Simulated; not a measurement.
# Timings for PbSO4: PBE, r²SCAN and more

The system is a periodic cell of composition PbSO4. A relaxation of cell and atoms at the r²SCAN level (24 atoms, 2×4×4 k mesh) took 14 min, on 8 threads of an Arm Neoverse N1.

Starting cell: 24 atoms, space group Pnma, edges of 12.891, 5.342 and 5.567 Å, angles of 90°, 15.97 Å³ per atom. Relaxations of cell and atoms, run with an electronic-structure code. Settings: a 2×4×4 k mesh; no spin polarisation.

| Method | Basis | Relaxed volume (Å³/atom) | Gap (eV) | Wall time | Hardware |
| --- | --- | --- | --- | --- | --- |
| LDA | PAW (an earlier set), 420 eV | 13.76 | 4.51 | 1.8 min | 8 threads, Intel Xeon 6975P-C (Granite Rapids) |
| PBE | PAW (an earlier set), 420 eV | 15.37 | 4.21 | 2.9 min | 8 threads, Intel Xeon 6975P-C (Granite Rapids) |
| r²SCAN | PAW (an earlier set), 500 eV | 14.60 | 4.94 | 14 min | 8 threads, Arm Neoverse N1 |

No ratio to PBE is drawn for r²SCAN, since the runs differ in hardware and settings.

The r²SCAN run was launched with `dft run input.yaml --threads 8 --pin off --max-ram 22528MiB --backend cpu --events-out ev --progress --plain --runs-dir out`.

Each time is the wall time of a single run on a host shared with other jobs, which makes it rough. The times of the program are those of a development build of December 2026. Gaps are read on the k mesh, which can miss the band edges. Results belong to these settings; their convergence is not shown here.
